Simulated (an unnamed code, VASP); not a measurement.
# CO2: results and run times by method

The system is a crystal of composition CO2.

Cell: 6 atoms, space group Cmce, edges of 3.556, 3.556 and 6.587 Å, angles of 90°, 90° and 84.3°, 13.82 Å³ per atom. Single points, computed with the unnamed code. Settings: no spin polarisation.

| Method | Basis | k mesh | Gap (eV) | Pressure (GPa) | Largest force (eV/Å) | Hardware | Notes |
| --- | --- | --- | --- | --- | --- | --- | --- |
| PBE | PAW, 420 eV | 6×6×4 | 6.64 | 2.7 | 0.144 | 1 thread, Intel Xeon 6975P-C (Granite Rapids) | also forces and stress |
| r²SCAN | PAW, 500 eV | 6×6×4 | 7.25 | −1.6 | 0.702 | 1 thread, Arm Neoverse V2 | also forces and stress |
| HSE06 | PAW, 420 eV | 6×6×4 | 8.37 | −2.3 | 1.377 | 1 × NVIDIA H100 + 2 threads, AMD EPYC 7R13 (Zen 3) | also forces, stress and bands on a path |
| PBE0 | PAW, 420 eV | 6×6×4 | 9.15 | −2.4 | 1.394 | 1 × NVIDIA H100 + 2 threads, AMD EPYC 7R13 (Zen 3) | also forces, stress and bands on a path |
| G₀W₀@HSE06 | PAW, 420 eV | 4×4×2 | 10.80 | – | – | 1 × NVIDIA H100 + 2 threads, AMD EPYC 7R13 (Zen 3) | 188 empty bands; screening to 100 eV; contour deformation |
| G₀W₀@PBEsol | PAW, 420 eV | 4×4×2 | 10.36 | – | – | 1 × NVIDIA H100 + 2 threads, AMD EPYC 7R13 (Zen 3) | 417 empty bands; screening to 170 eV; contour deformation |

No ratio to PBE is drawn for the higher levels, since the runs differ in hardware and settings. The gap is 1.73 eV wider with HSE06 than with PBE. The 10.80 eV of G₀W₀@HSE06 is a quasiparticle gap; its starting point has 8.37 eV.

The cell is the same as above. Single points, run with VASP 6.6.1. Settings: no spin polarisation.

| Method | Basis | k mesh | Gap (eV) | Pressure (GPa) | Largest force (eV/Å) | Wall time | Hardware | Notes |
| --- | --- | --- | --- | --- | --- | --- | --- | --- |
| PBEsol | PAW (C, O), 520 eV | 8×8×4 | 6.52 | 2.8 | 0.664 | 69 s | 2 MPI ranks, Intel Xeon 6975P-C (Granite Rapids) | also forces, stress and bands on a path |
| r²SCAN | PAW (C, O), 520 eV | 8×8×4 | 7.22 | 0.4 | 0.055 | 4.3 min | 2 MPI ranks, Intel Xeon 6975P-C (Granite Rapids) | also forces, stress and bands on a path |
| HSE06 | PAW (C, O), 520 eV | 4×4×2 | 8.34 | −0.3 | 0.590 | 13 min | 1 MPI rank, AMD EPYC (Zen 5) | also forces and stress |
| evGW₀@PBEsol | PAW (C_GW, O_GW), 500 eV | 4×4×2 | 10.79 | – | – | 14 min | 4 MPI ranks, Intel Xeon Platinum 8488C (Sapphire Rapids) | 361 bands; screening to 150 eV; 4 iterations; PRECFOCK = Fast |

At the same numerical settings on the same kind of machine, r²SCAN took about 3.8 times as long as PBEsol. No ratio to PBEsol is drawn for HSE06 or evGW₀@PBEsol, since the runs differ in hardware and settings. The gap is 0.70 eV wider with r²SCAN than with PBEsol. The 10.79 eV of evGW₀@PBEsol is a quasiparticle gap; its starting point has 6.54 eV. The time of HSE06 includes a first step with PBE, which took 15 s. Of the 14 min for evGW₀@PBEsol, the GW step itself took 12 min. A busy host probably lengthened the run of evGW₀@PBEsol.

The starting cell is the same as above. Relaxations of cell and atoms, computed with VASP 6.6.1. Settings: plane waves to 600 eV with PAW (C, O); no spin polarisation.

| Method | k mesh | Relaxed volume (Å³/atom) | Gap (eV) | Wall time | Hardware |
| --- | --- | --- | --- | --- | --- |
| PBE | 8×8×4 | 17.36 | 6.44 | 13 min | 1 MPI rank, Intel Xeon Platinum 8488C (Sapphire Rapids) |
| r²SCAN | 6×6×4 | 13.98 | 7.20 | 15 min | 1 MPI rank, AMD EPYC (Zen 5) |

No cost ratio is given, since the runs differ in hardware and settings. The time of r²SCAN includes a first step with PBE, which took 28 s.

Each step of the r²SCAN (VASP, relaxation) run was launched with `mpirun -np 1 vasp_std > vasp.out`.

Each time is the wall time of a single run on a host shared with other jobs, which makes it rough. The unnamed code was a development build of December 2026. Gaps are read on the k mesh, which can miss the band edges. The results hold for the settings shown, and need not be converged.
